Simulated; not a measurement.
SiH2TeS: results and run times by method

SiH2TeS has 5 atoms, and is taken here as neutral and with spin multiplicity 1. A run at the CCSD(T)/def2-TZVPP level (162 basis functions) needed 39 s, on 2 threads of an Arm Neoverse V1.

Neighbour distances: Te–S 2.41 Å, Si–S 2.11 Å, Te–H 1.66 Å, Si–H 1.53 Å. Single points, run with an electronic-structure code. Settings: def2-TZVPP (162 functions); core potential. Each run used 2 threads of an Arm Neoverse V1.

Method     Energy (hartree)  Correlation energy (hartree)  HOMO–LUMO gap (eV)  Wall time  Notes
PBE-D4     −956.60271        –                             –                   1.6 s
r²SCAN-D4  −956.96839        –                             –                   4.1 s
B3LYP-D4   −957.05867        –                             –                   2.3 s
PBE0-D4    −956.67372        –                             3.98                2.5 s
ωB97M-V    −956.84807        –                             –                   9.0 s
CCSD(T)    −955.41553        −0.77988                      –                   39 s       14 frozen orbitals

With matching settings and hardware, r²SCAN-D4 took about 2.5 times as long as PBE-D4, ωB97M-V about 5.6 times and CCSD(T) about 24 times.

The CCSD(T) run was launched with:
    dft run in.yaml --threads 2 --pin off --events-out ev --progress --plain --max-ram 4352MiB

Each time is the wall time of a single run on a shared host, where other jobs can slow it. The times of the program are those of a development build of December 2026. Unless noted, its times include a search for a lower state from other starts. The results hold for the settings shown, and need not be converged.
